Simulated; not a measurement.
# Timings for C2H5BS: PBE, CCSD(T) and more

C2H5BS has 9 atoms, and is taken here as neutral and with spin multiplicity 1. A run at the CCSD(T)/def2-TZVPP level (205 basis functions) took 67 s, on 2 threads of an Arm Neoverse V1.

Neighbour distances include: C–S 1.88 Å, B–S 1.74 Å, C–C 1.51 Å, B–C 1.53 Å. Single points, run with an electronic-structure code. Settings: def2-TZVPP (205 functions). Hardware for each run: 2 threads of an Arm Neoverse V1.

| Method | Energy (hartree) | Correlation energy (hartree) | HOMO–LUMO gap (eV) | Wall time | Notes |
| --- | --- | --- | --- | --- | --- |
| PBE-D4 | −501.98678 | – | – | 2.4 s |  |
| r²SCAN-D4 | −502.21160 | – | – | 4.8 s |  |
| B3LYP-D4 | −502.33929 | – | – | 2.9 s |  |
| PBE0-D4 | −502.03659 | – | 6.41 | 3.0 s |  |
| ωB97M-V | −502.22371 | – | – | 9.0 s |  |
| CCSD(T) | −501.58310 | −0.68557 | – | 67 s | 8 frozen orbitals |

At the same numerical settings on the same kind of machine, r²SCAN-D4 took about 2.0 times as long as PBE-D4, ωB97M-V about 3.8 times and CCSD(T) about 28 times.

The CCSD(T) run was launched with `dft run in.yaml --threads 2 --pin off --events-out ev --progress --plain --max-ram 4352MiB`.

Times are wall-clock times, each measured once on a shared host, where other jobs can slow it. The times of the program are those of a development build of December 2026. Unless noted, its times include a search for a lower state from other starts. The results hold for the settings shown, and need not be converged.
